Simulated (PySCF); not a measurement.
# C5H5Pr: results and run times by method

C5H5Pr has 11 atoms, and is taken here with a charge of +2 and with spin multiplicity 1. A run at the B3LYP level (128 basis functions) needed 9.1 s in PySCF, on 2 threads of an Arm Neoverse V1, building on an earlier run. Every run below took under ten seconds.

Neighbour distances: Pr–C 2.61 Å, C–C 1.42 Å, C–H 1.10 Å. Single points with forces, computed with PySCF 2.14.0. Settings: Pr lcecp-1-SVP with ECP48, C def2-SVP, H def2-SVP (128 functions); density fitting; 2 f electrons in the core, outside the multiplicity; started from an earlier run. Each one ran with 2 threads of an Arm Neoverse V1.

| Method | Energy (hartree) | HOMO–LUMO gap (eV) | Wall time |
| --- | --- | --- | --- |
| HF | −224.00091 | 9.77 | 5.0 s |
| B3LYP | −225.67395 | 4.20 | 9.1 s |

No ratio is drawn from the two times, because of a start from an earlier run.

The B3LYP run was launched with `OMP_NUM_THREADS=2 python run.py`.

Each time is the wall time of a single run on a host shared with other jobs, which makes it rough. Results belong to these settings; their convergence is not shown here.
